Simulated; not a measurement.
C2H7InO2 at 2 levels of theory: results, times and hardware

C2H7InO2 has 12 atoms, and is taken here with a charge of +1 and with spin multiplicity 2. A run at the PBE0/def2-SVPD level (174 basis functions) took 54 s, on 2 threads of an Arm Neoverse V1.

Neighbour distances include: In–O 2.01 Å, In–C 2.15 Å, C–C 1.52 Å, O–H 0.96 Å. Single point, computed with an electronic-structure code. Settings: def2-SVPD (174 functions); unrestricted; core potential. PBE0 took 54 s on 2 threads of an Arm Neoverse V1. Result: energy −420.24708 hartree.

Another geometry was used too. Neighbour distances include: In–O 1.99 Å, In–C 2.14 Å, C–C 1.52 Å, O–H 0.96 Å. Single point with forces, run with an electronic-structure code. Settings: def2-TZVPP (272 functions); unrestricted; core potential. BLYP took 60 s on 4 threads of an Arm Neoverse V1. Result: energy −420.68642 hartree.

The PBE0/def2-SVPD run was launched with:
    dft run input.yaml --threads 2 --pin off --max-ram 5220MiB --events-out events.jsonl --progress --plain --runs-dir runs

Each time is the wall time of a single run on a shared host, where other jobs can slow it. The times of the program are those of a development build of December 2026. Unless noted, its times include a search for a lower state from other starts. Results belong to these settings; their convergence is not shown here.
